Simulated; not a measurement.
# What PBE0 and B2PLYP cost for C9H12F3Os

C9H12F3Os has 25 atoms, and is taken here with a charge of −1 and with spin multiplicity 1. A run at the B2PLYP/def2-TZVPD level (604 basis functions) needed 22 s, on 8 threads of an Intel Xeon 6975P-C (Granite Rapids).

Neighbour distances: Os–C 1.82 to 2.18 Å, C–F 1.37 to 1.43 Å, C–C 1.36 to 1.47 Å, C–H 1.10 to 1.11 Å. Single points, computed with an electronic-structure code. Settings: core potential.
- PBE0-D4 (def2-TZVPPD, 716 functions): 30 s on 8 threads of an Arm Neoverse V2; energy −739.96202 hartree
- B2PLYP (def2-TZVPD, 604 functions; 12 frozen orbitals; no search from other starts): 22 s on 8 threads of an Intel Xeon 6975P-C (Granite Rapids); energy −740.01712 hartree

No cost ratio is given, since the runs differ in hardware and settings.

The B2PLYP/def2-TZVPD run was launched with `dft run input.yaml --threads 8 --pin off --max-ram 27840MiB --events-out events.jsonl --progress --plain --runs-dir runs`.

Each time is the wall time of a single run on a host shared with other jobs, which makes it rough. The program was a development build of December 2026, and later builds may differ in speed. Unless noted, its times include a search for a lower state from other starts. Results belong to these settings; their convergence is not shown here.
